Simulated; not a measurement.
# Zr2O2 at 4 levels of theory: results, times and hardware

Zr2O2 has 4 atoms, and is taken here with a charge of +1 and with spin multiplicity 2. A run at the PBE0-D4/def2-TZVP level (142 basis functions) finished in 41 s, on 2 threads of an Arm Neoverse V1, building on an earlier run. Every run below took under a minute.

Neighbour distances: Zr–Zr 2.51 Å, Zr–O 2.09 to 2.14 Å, O–O 1.48 Å. Single points, computed with an electronic-structure code. Settings: def2-TZVP (142 functions); unrestricted; no search from other starts; core potential; started from an earlier run. Hardware for each run: 2 threads of an Arm Neoverse V1.

| Method | Energy (hartree) | Wall time |
| --- | --- | --- |
| LDA | −243.01796 | 6.0 s |
| BLYP-D4 | −244.22965 | 17 s |
| r²SCAN-D4 | −244.24924 | 32 s |
| PBE0-D4 | −244.08564 | 41 s |

No ratio to LDA is drawn for r²SCAN-D4 or PBE0-D4, because of a start from an earlier run. ⟨S²⟩ of the unrestricted determinant reaches 1.26, against 0.75 for a pure spin state.

The PBE0-D4 run was launched with `dft run in.yaml --threads 2 --pin off --events-out ev --progress --plain --max-ram 4352MiB`.

Each time is the wall time of a single run on a host shared with other jobs, which makes it rough. The program was a development build of December 2026, and later builds may differ in speed. Results belong to these settings; their convergence is not shown here.
